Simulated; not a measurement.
# How long does CCSD(T) take for TiH2O2I2?

TiH2O2I2 (SMILES [OH][Ti]([OH])([I])[I]) has 7 atoms, and is taken here as neutral and with spin multiplicity 1. A run at the CCSD(T)/def2-SVP level (121 basis functions) took 23 s, on 4 threads of an Intel Xeon Platinum 8488C (Sapphire Rapids). Every run below took under a minute.

Neighbour distances: Ti–I 2.57 Å, Ti–O 1.75 to 1.76 Å, O–H 0.96 Å. Single points, run with an electronic-structure code. Settings: core potential. Hardware for each run: 4 threads of an Intel Xeon Platinum 8488C (Sapphire Rapids).

| Method | Basis | Energy (hartree) | Correlation energy (hartree) | HOMO–LUMO gap (eV) | Dipole (D) | Wall time | Notes |
| --- | --- | --- | --- | --- | --- | --- | --- |
| LDA | def2-TZVPP (254 functions) | −1592.93748 | – | 2.55 | – | 3.4 s |  |
| revPBE-D4 | def2-TZVPP (254 functions) | −1596.81443 | – | 2.61 | – | 3.5 s |  |
| B97M-V | def2-TZVPP (254 functions) | −1596.56169 | – | 2.92 | – | 9.5 s |  |
| r²SCAN-D4 | def2-TZVPP (254 functions) | −1596.99861 | – | 2.91 | 3.19 | 5.5 s | also forces |
| BHLYP-D4 | def2-TZVPP (254 functions) | −1596.63865 | – | 6.37 | – | 7.0 s |  |
| HSE06-D4 | def2-TZVPP (254 functions) | −1596.50026 | – | 3.71 | – | 6.5 s |  |
| PBE0-D4 | def2-TZVPP (254 functions) | −1596.51807 | – | 4.46 | – | 5.5 s |  |
| B2PLYP | def2-TZVPP (254 functions) | −1596.26539 | – | – | – | 11 s | 15 frozen orbitals |
| MP2 | def2-TZVPP (254 functions) | −1594.83252 | −1.92423 | – | – | 7.0 s | 15 frozen orbitals |
| RPA@PBE | def2-TZVPP (254 functions) | −1595.42035 | −2.62792 | – | – | 11 s | 15 frozen orbitals |
| CCSD(T) | def2-SVP (121 functions) | −1593.56057 | −0.99034 | – | – | 23 s | 15 frozen orbitals |

On like hardware and at like settings, B2PLYP/def2-TZVPP took about 3.1 times as long as LDA/def2-TZVPP, MP2/def2-TZVPP about 2.0 times and RPA@PBE/def2-TZVPP about 3.1 times. No ratio to LDA/def2-TZVPP is drawn for r²SCAN-D4/def2-TZVPP or CCSD(T)/def2-SVP, since the runs differ in settings.

The CCSD(T)/def2-SVP run was launched with `dft run in.yaml --threads 4 --pin off --events-out ev --progress --plain --max-ram 11315MiB`.

Times are wall-clock times, each measured once on a shared host, where other jobs can slow it. The program was a development build of December 2026, and later builds may differ in speed. Unless noted, its times include a search for a lower state from other starts. The results hold for the settings shown, and need not be converged.
